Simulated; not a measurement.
# The cost of calculations on C4H7NOS

C4H7NOS (SMILES CC(S)C=NC=O) has 14 atoms, and is taken here as neutral and with spin multiplicity 1. A run at the r²SCAN-D4/def2-SVP level (137 basis functions) needed 1.8 s, on 4 threads of an Arm Neoverse V1.

Neighbour distances include: C–S 1.84 Å, C–O 1.20 Å, C–N 1.25 to 1.35 Å, C–C 1.49 to 1.52 Å. Single points, computed with an electronic-structure code. Each one ran with 4 threads of an Arm Neoverse V1.

| Method | Basis | Energy (hartree) | Wall time | Notes |
| --- | --- | --- | --- | --- |
| r²SCAN-D4 | def2-SVP (137 functions) | −684.25106 | 1.8 s | no search from other starts |
| HF | STO-3G (46 functions) | −674.37178 | 0.18 s |  |

No cost ratio is given, since the runs differ in settings.

The r²SCAN-D4/def2-SVP run was launched with `dft run input.yaml --threads 4 --pin off --max-ram 7830MiB --events-out events.jsonl --progress --plain --runs-dir runs`.

Each time is the wall time of a single run on a shared host, where other jobs can slow it. The program was a development build of December 2026, and later builds may differ in speed. Unless noted, its times include a search for a lower state from other starts. Results belong to these settings; their convergence is not shown here.
